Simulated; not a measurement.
# Timings for Ge3F5: PBE, MP2 and more

Ge3F5 has 8 atoms, and is taken here as neutral and with spin multiplicity 2. A run at the MP2/def2-TZVP level (299 basis functions) took 34 s, on 4 threads of an Arm Neoverse V1, building on an earlier run. Every run below took under a minute.

Neighbour distances: Ge–Ge 2.65 to 2.67 Å, Ge–F 1.74 to 1.99 Å. Single points, computed with an electronic-structure code. Settings: unrestricted; no search from other starts. Hardware for each run: 4 threads of an Arm Neoverse V1.

| Method | Basis | Energy (hartree) | Correlation energy (hartree) | Wall time | Notes |
| --- | --- | --- | --- | --- | --- |
| PBE-D4 | def2-TZVP (299 functions) | −6729.28388 | – | 9.5 s | started from an earlier run |
| r²SCAN-D4 | def2-TZVP (299 functions) | −6730.44428 | – | 22 s | started from an earlier run |
| HF | def2-TZVP (299 functions) | −6723.71319 | – | 37 s | started from an earlier run |
| B3LYP-D4 | 6-31G (126 functions) | −6729.43954 | – | 6.5 s |  |
| PBE0-D4 | def2-TZVP (299 functions) | −6729.41184 | – | 35 s | started from an earlier run |
| B2PLYP | def2-SVP (166 functions) | −6727.75790 | – | 8.5 s | 32 frozen orbitals |
| MP2 | def2-TZVP (299 functions) | −6725.65549 | −1.94222 | 34 s | 32 frozen orbitals; started from an earlier run |

No ratio to PBE-D4/def2-TZVP is drawn for the higher levels, because of different settings or a start from an earlier run.

The MP2/def2-TZVP run was launched with `dft run in.yaml --threads 4 --pin off --events-out ev --progress --plain --max-ram 6963MiB`.

Each time is the wall time of a single run on a host shared with other jobs, which makes it rough. The program was a development build of December 2026, and later builds may differ in speed. Results belong to these settings; their convergence is not shown here.
